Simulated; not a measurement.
# C6H12N at 2 levels of theory: results, times and hardware

C6H12N (SMILES C=C(C)C[N+](=C)C) has 19 atoms, and is taken here with a charge of +1 and with spin multiplicity 1. A run at the r²SCAN-D4/def2-SVP level (158 basis functions) finished in 2.1 s, on 4 threads of an Arm Neoverse V1. Every run below took under ten seconds.

Neighbour distances: C–N 1.27 to 1.44 Å, C–C 1.32 to 1.53 Å, C–H 1.07 to 1.09 Å. Single points, run with an electronic-structure code. Hardware for each run: 4 threads of an Arm Neoverse V1.
- r²SCAN-D4 (def2-SVP, 158 functions; no search from other starts): 2.1 s; energy −289.93270 hartree
- HF (STO-3G, 47 functions): 0.22 s; energy −284.93414 hartree

No cost ratio is given, since the runs differ in settings.

The r²SCAN-D4/def2-SVP run was launched with `dft run input.yaml --threads 4 --pin off --max-ram 7830MiB --events-out events.jsonl --progress --plain --runs-dir runs`.

Each time is the wall time of a single run on a shared host, where other jobs can slow it. The times of the program are those of a development build of December 2026. Unless noted, its times include a search for a lower state from other starts. Results belong to these settings; their convergence is not shown here.
